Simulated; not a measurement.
# The cost of calculations on Au2Ge

Au2Ge has 3 atoms, and is taken here with a charge of −1 and with spin multiplicity 2. A run at the CCSD(T)/def2-SVPD level (108 basis functions) needed 20 s, on 4 threads of an AMD EPYC 7B13 (Zen 3), building on an earlier run. Every run below took under a minute.

Neighbour distances: Au–Au 3.17 Å, Au–Ge 2.40 Å. Single points, run with an electronic-structure code. Settings: unrestricted; no search from other starts; core potential; started from an earlier run. Hardware for each run: 4 threads of an AMD EPYC 7B13 (Zen 3).

| Method | Basis | Energy (hartree) | Correlation energy (hartree) | Wall time | Notes |
| --- | --- | --- | --- | --- | --- |
| LDA | def2-TZVPD (140 functions) | −2345.08513 | – | 1.0 s |  |
| PBE-D4 | def2-TZVPD (140 functions) | −2348.38775 | – | 1.8 s |  |
| r²SCAN-D4 | def2-TZVPD (140 functions) | −2348.71427 | – | 4.4 s |  |
| HF | def2-TZVPD (140 functions) | −2345.01191 | – | 2.8 s |  |
| B3LYP-D4 | def2-TZVPD (140 functions) | −2348.75459 | – | 3.6 s |  |
| PBE0-D4 | def2-TZVPD (140 functions) | −2348.32755 | – | 3.8 s |  |
| ωB97X-V | def2-TZVPD (140 functions) | −2348.30040 | – | 8.0 s |  |
| PBE-QIDH | def2-TZVPD (140 functions) | −2347.61729 | – | 14 s | 9 frozen orbitals; also forces |
| MP2 | def2-TZVPD (140 functions) | −2346.17633 | −1.16442 | 3.9 s | 9 frozen orbitals |
| RPA@PBE | def2-TZVPD (140 functions) | −2346.44745 | −1.50495 | 6.0 s | 9 frozen orbitals |
| CCSD(T) | def2-SVPD (108 functions) | −2345.70988 | −0.97612 | 20 s | 9 frozen orbitals |

No ratio to PBE-D4/def2-TZVPD is drawn for the higher levels, because of different settings or a start from an earlier run. The highest filled level lies above zero in at least one run, where the extra charge is then held only by the finite basis. ⟨S²⟩ of the unrestricted determinant reaches 0.96, against 0.75 for a pure spin state.

The CCSD(T)/def2-SVPD run was launched with `dft run in.yaml --threads 4 --pin off --events-out ev --progress --plain --max-ram 3916MiB`.

Each time is the wall time of a single run on a host shared with other jobs, which makes it rough. The times of the program are those of a development build of December 2026. Results belong to these settings; their convergence is not shown here.
